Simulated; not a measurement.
How long does CCSD(T) take for CClFGeN?

CClFGeN has 5 atoms, and is taken here with a charge of −1 and with spin multiplicity 1. A run at the CCSD(T)/def2-SVP level (92 basis functions) finished in 14 s, on 1 thread of an Arm Neoverse V1. Every run below took under a minute.

Neighbour distances: Ge–Cl 2.32 Å, Ge–F 1.80 Å, Ge–C 2.07 Å, C–N 1.17 Å. Single points, run with an electronic-structure code. Settings: def2-SVP (92 functions). Hardware for each run: 1 thread of an Arm Neoverse V1.

Method   Energy (hartree)  Correlation energy (hartree)  Wall time  Notes
PBE      −2728.79177       –                             2.1 s
SVWN5    −2723.45162       –                             1.3 s
r²SCAN   −2729.36903       –                             6.0 s
HF       −2726.19807       –                             1.5 s
B3LYP    −2729.55343       –                             3.6 s
PBE0-D4  −2728.88302       –                             3.9 s
ωB97M-V  −2729.31862       –                             16 s
B2PLYP   −2728.81332       –                             6.0 s      17 frozen orbitals
MP2      −2727.00594       −0.80787                      2.2 s      17 frozen orbitals
RPA@PBE  −2727.33564       −1.19470                      5.1 s      17 frozen orbitals
CCSD(T)  −2727.04412       −0.84604                      14 s       17 frozen orbitals

With matching settings and hardware, ωB97M-V took about 7.3 times as long as PBE, MP2 about as long and RPA@PBE about 2.4 times. No ratio to PBE is drawn for B2PLYP or CCSD(T), since the runs differ in settings. MP2 gives 95 % of the correlation energy of CCSD(T).

The CCSD(T) run was launched with:
    dft run in.yaml --threads 1 --pin off --max-ram 3480MiB --events-out events.jsonl --progress --plain --runs-dir runs

Each time is the wall time of a single run on a host shared with other jobs, which makes it rough. The times of the program are those of a development build of December 2026. Unless noted, its times include a search for a lower state from other starts. The results hold for the settings shown, and need not be converged.
